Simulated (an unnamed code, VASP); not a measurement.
NaSb: results and run times by method

The system is a crystal of composition NaSb.

Starting cell: 16 atoms, space group P2_1/c, edges of 6.800, 6.340 and 12.480 Å, angles of 90°, 117.6° and 90°, 29.80 Å³ per atom. Relaxations of cell and atoms, computed with the unnamed code. Settings: no spin polarisation.

Method  Basis                         k mesh  Relaxed volume (Å³/atom)  Gap (eV)  Wall time  Hardware
PBE     PAW, 420 eV                   6×6×4   30.48                     0.50      14 min     4 threads, Arm Neoverse N1
r²SCAN  PAW (an earlier set), 500 eV  4×4×2   29.84                     0.79      2.7 min    6 threads, Intel Xeon Platinum 8259CL (Cascade Lake)

No ratio is drawn from the two times, since the runs differ in hardware and settings.

Another cell: 16 atoms, space group P2_1/c, edges of 6.786, 6.338 and 12.478 Å, angles of 90°, 117.2° and 90°, 29.84 Å³ per atom. Single point with forces and stress, run with VASP 6.6.1. Settings: plane waves to 400 eV with PAW (Na_pv, Sb); a 2×2×2 k mesh; no spin polarisation; HSE06 (PRECFOCK = Fast). Result: gap 1.32 eV, pressure −0.6 GPa, largest force 0.224 eV/Å.

Each step of the HSE06 run was launched with:
    mpirun -np 4 vasp_std > vasp.out

Times are wall-clock times, each measured once on a host shared with other jobs, which makes it rough. The times of the unnamed code are those of a development build of December 2026. Gaps are read on the k mesh, which can miss the band edges. Results belong to these settings; their convergence is not shown here.
